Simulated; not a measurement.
# BSi72N96 at 3 levels of theory: results, times and hardware

The system is a supercell of composition BSi72N96 with a charge of +1 per cell. A run at the HSE06 level (169 atoms, 1×1×1 k mesh) took 11 min, on 8 threads of an Intel Xeon at 2.5 GHz (Skylake/Cascade Lake), building on an earlier run.

Cell: 169 atoms, edges of 13.273, 13.273 and 11.705 Å, angles of 90°, 90° and 120°, 10.57 Å³ per atom. Single points with forces, computed with an electronic-structure code. Settings: a 1×1×1 k mesh; no spin polarisation. Hardware for each run: 8 threads of an Intel Xeon at 2.5 GHz (Skylake/Cascade Lake).

| Method | Basis | Gap (eV) | Largest force (eV/Å) | Wall time | Notes |
| --- | --- | --- | --- | --- | --- |
| PBE | PAW (an earlier set), 420 eV | 2.29 | 0.028 | 26 s | started from an earlier run |
| r²SCAN | PAW (an earlier set), 500 eV | 2.76 | 0.215 | 71 s |  |
| HSE06 | PAW (an earlier set), 420 eV | 3.59 | 0.389 | 11 min | started from an earlier run; also populations and analysis of states |

No ratio to PBE is drawn for r²SCAN or HSE06, since the runs differ in settings. The gap is 1.30 eV wider with HSE06 than with PBE.

The HSE06 run was launched with `dft run input.yaml --threads 8 --pin off --max-ram 19783MiB --backend cpu --events-out ev --progress --plain --runs-dir out`.

Each time is the wall time of a single run on a shared host, where other jobs can slow it. The times of the program are those of a development build of December 2026. Gaps lie between the cell's highest filled and lowest empty level on the k mesh. The results hold for the settings shown, and need not be converged.
